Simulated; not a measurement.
# C5H5BBrP: results and run times by method

C5H5BBrP (SMILES Bc1ccpcc1Br) has 13 atoms, and is taken here as neutral and with spin multiplicity 1. A run at the r²SCAN-D4/def2-SVP level (159 basis functions) needed 3.3 s, on 2 threads of an Intel Xeon 6975P-C (Granite Rapids). Every run below took under ten seconds.

Neighbour distances include: C–Br 1.93 Å, C–P 1.73 Å, C–C 1.37 to 1.41 Å, B–C 1.55 Å. Single points, computed with an electronic-structure code. Hardware for each run: 2 threads of an Intel Xeon 6975P-C (Granite Rapids).
- r²SCAN-D4 (def2-SVP, 159 functions; no search from other starts): 3.3 s; energy −3133.12350 hartree, HOMO–LUMO gap 3.15 eV
- HF (STO-3G, 62 functions): 0.48 s; energy −3095.85294 hartree

No cost ratio is given, since the runs differ in settings.

The r²SCAN-D4/def2-SVP run was launched with `dft run input.yaml --threads 2 --pin off --max-ram 5220MiB --events-out events.jsonl --progress --plain --runs-dir runs`.

Each time is the wall time of a single run on a host shared with other jobs, which makes it rough. The program was a development build of December 2026, and later builds may differ in speed. Unless noted, its times include a search for a lower state from other starts. The results hold for the settings shown, and need not be converged.
